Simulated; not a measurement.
# The cost of calculations on ScSi11N15

The system is a supercell of composition ScSi11N15. A run at the HSE06 level (27 atoms, 1×1×1 shifted k mesh) took 11 s, on 8 threads of an Arm Neoverse V2, building on an earlier run.

Cell: 27 atoms, edges of 7.663, 7.663 and 5.852 Å, angles of 90°, 90° and 120°, 11.02 Å³ per atom. Single points with forces, computed with an electronic-structure code. Settings: a 1×1×1 shifted k mesh; no spin polarisation. Each one ran with 8 threads of an Arm Neoverse V2.
- PBE (plane waves to 550 eV with PAW (an earlier set)): 2.3 s; gap 2.44 eV, largest force 0.005 eV/Å
- r²SCAN (plane waves to 500 eV with PAW (an earlier set)): 3.2 s; gap 2.75 eV, largest force 0.352 eV/Å
- HSE06 (plane waves to 420 eV with PAW (an earlier set); started from an earlier run; also populations and analysis of states): 11 s; gap 3.61 eV, largest force 0.443 eV/Å

No ratio to PBE is drawn for r²SCAN or HSE06, since the runs differ in settings.

The HSE06 run was launched with `dft run input.yaml --threads 8 --pin off --max-ram 19783MiB --backend cpu --events-out ev --progress --plain --runs-dir out`.

Times are wall-clock times, each measured once on a host shared with other jobs, which makes it rough. The times of the program are those of a development build of December 2026. Gaps lie between the cell's highest filled and lowest empty level on the k mesh. The 1×1×1 mesh is coarse, and a denser one would cost more. Results belong to these settings; their convergence is not shown here.
